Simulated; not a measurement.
# GaBGeHF: results and run times by method

GaBGeHF (SMILES F[B][Ge].[Ga].[H]) has 5 atoms, and is taken here as neutral and with spin multiplicity 3, which need not be its ground state. A run at the r²SCAN-D4/def2-SVP level (97 basis functions) needed 3.3 s, on 2 threads of an Intel Xeon Platinum 8259CL (Cascade Lake). Every run below took under a minute.

Neighbour distances: B–Ge 1.90 Å, B–F 1.34 Å. No bond of normal length joins BGeF, Ga and H, which come within 2.02 Å. Single points, computed with an electronic-structure code. Settings: unrestricted. Each one ran with 2 threads of an Intel Xeon Platinum 8259CL (Cascade Lake).
- r²SCAN-D4 (def2-SVP, 97 functions; no search from other starts): 3.3 s; energy −4126.38982 hartree
- HF (STO-3G, 47 functions): 12 s; energy −4075.57653 hartree

No ratio is drawn from the two times, since the runs differ in settings. ⟨S²⟩ of the unrestricted determinant reaches 2.45, against 2.00 for a pure spin state.

The r²SCAN-D4/def2-SVP run was launched with `dft run input.yaml --threads 2 --pin off --max-ram 4350MiB --events-out events.jsonl --progress --plain --runs-dir runs`.

Times are wall-clock times, each measured once on a shared host, where other jobs can slow it. The program was a development build of December 2026, and later builds may differ in speed. Unless noted, its times include a search for a lower state from other starts. Results belong to these settings; their convergence is not shown here.
